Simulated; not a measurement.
# C2H10GeSn at 2 levels of theory: results, times and hardware

C2H10GeSn (SMILES [GeH3][CH2][CH2][SnH3]) has 14 atoms, and is taken here as neutral and with spin multiplicity 1. A run at the r²SCAN-D4/def2-SVP level (136 basis functions) took 6.9 s, on 2 threads of an Intel Xeon at 2.5 GHz (Skylake/Cascade Lake).

Neighbour distances include: Sn–C 2.17 Å, Ge–C 1.97 Å, C–C 1.52 Å, Sn–H 1.66 Å. Single points, computed with an electronic-structure code. Hardware for each run: 2 threads of an Intel Xeon at 2.5 GHz (Skylake/Cascade Lake).

| Method | Basis | Energy (hartree) | Wall time | Notes |
| --- | --- | --- | --- | --- |
| r²SCAN-D4 | def2-SVP (136 functions) | −2373.17484 | 6.9 s | no search from other starts; core potential |
| HF | STO-3G (65 functions) | −8095.72176 | 2.5 s |  |

No cost ratio is given, since the runs differ in settings.

The r²SCAN-D4/def2-SVP run was launched with `dft run input.yaml --threads 2 --pin off --max-ram 4350MiB --events-out events.jsonl --progress --plain --runs-dir runs`.

Each time is the wall time of a single run on a shared host, where other jobs can slow it. The times of the program are those of a development build of December 2026. Unless noted, its times include a search for a lower state from other starts. The results hold for the settings shown, and need not be converged.
